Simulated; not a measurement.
# The cost of calculations on Si2NH

Si2NH has 4 atoms, and is taken here as neutral and with spin multiplicity 3, which need not be its ground state. A run at the CCSDT(Q)/cc-pVDZ level (55 basis functions) needed 2.2 min, on 1 thread of an Arm Neoverse N1. Every run below took under five minutes.

Neighbour distances: Si–N 1.59 to 1.66 Å, Si–H 1.50 Å. Single points, run with an electronic-structure code. Hardware for each run: 1 thread of an Arm Neoverse N1.

| Method | Basis | Energy (hartree) | Correlation energy (hartree) | Wall time | Notes |
| --- | --- | --- | --- | --- | --- |
| PBE | cc-pVDZ (55 functions) | −633.89265 | – | 5.5 s | unrestricted |
| r²SCAN | cc-pVDZ (55 functions) | −634.16846 | – | 14 s | unrestricted |
| HF | cc-pVDZ (55 functions) | −632.82650 | – | 2.9 s | unrestricted |
| B3LYP | cc-pVDZ (55 functions) | −634.28475 | – | 3.7 s | unrestricted |
| PBE0 | cc-pVDZ (55 functions) | −633.93921 | – | 3.9 s | unrestricted |
| ωB97M-V | cc-pVDZ (55 functions) | −634.19074 | – | 20 s | unrestricted |
| PBE-QIDH | cc-pVDZ (55 functions) | −633.72484 | – | 4.1 s | 11 frozen orbitals; unrestricted |
| MP2 | cc-pVDZ (55 functions) | −633.12530 | −0.29880 | 2.7 s | 11 frozen orbitals; unrestricted; no search from other starts; also forces |
| RPA@PBE | cc-pVDZ (55 functions) | −633.31466 | −0.52594 | 9.0 s | 11 frozen orbitals; unrestricted |
| SC-NEVPT2(6,8) | STO-3G (24 functions) | −625.54829 | – | 14 s | frozen core; restricted open-shell |
| CCSD(T) | cc-pVDZ (55 functions) | −633.17123 | −0.34473 | 14 s | 11 frozen orbitals; unrestricted |
| CCSDT(Q) | cc-pVDZ (55 functions) | −633.17473 | −0.34823 | 2.2 min | 11 frozen orbitals; unrestricted |

No ratio to PBE/cc-pVDZ is drawn for the higher levels, because of different settings or searches for a lower state. CCSDT(Q)/cc-pVDZ lies 3.50 millihartree below CCSD(T)/cc-pVDZ.

The CCSDT(Q)/cc-pVDZ run was launched with `dft run in.yaml --threads 1 --pin off --events-out ev --progress --plain --max-ram 2393MiB`.

Times are wall-clock times, each measured once on a shared host, where other jobs can slow it. The program was a development build of December 2026, and later builds may differ in speed. Unless noted, its times include a search for a lower state from other starts. Results belong to these settings; their convergence is not shown here.
